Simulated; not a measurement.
What HF and r²SCAN cost for GeNO2

GeNO2 (SMILES [O-][N+]1=[Ge-][O]1) has 4 atoms, and is taken here with a charge of −1 and with spin multiplicity 1. A run at the r²SCAN-D4/def2-SVPD level (104 basis functions) took 1.9 s, on 1 thread of an Intel Xeon 6975P-C (Granite Rapids). Every run below took under ten seconds.

Neighbour distances: Ge–O 1.89 Å, Ge–N 1.69 Å, N–O 1.27 to 1.59 Å. Single points, run with an electronic-structure code. Each one ran with 1 thread of an Intel Xeon 6975P-C (Granite Rapids).

Method     Basis                      Energy (hartree)  HOMO–LUMO gap (eV)  Wall time  Notes
r²SCAN-D4  def2-SVPD (104 functions)  −2281.60843       1.78                1.9 s      no search from other starts
HF         STO-3G (33 functions)      −2252.88128       –                   0.18 s

No cost ratio is given, since the runs differ in settings. The highest filled level lies above zero in at least one run, where the extra charge is then held only by the finite basis.

The r²SCAN-D4/def2-SVPD run was launched with:
    dft run input.yaml --threads 1 --pin off --max-ram 2610MiB --events-out events.jsonl --progress --plain --runs-dir runs

Each time is the wall time of a single run on a shared host, where other jobs can slow it. The program was a development build of December 2026, and later builds may differ in speed. Unless noted, its times include a search for a lower state from other starts. Results belong to these settings; their convergence is not shown here.
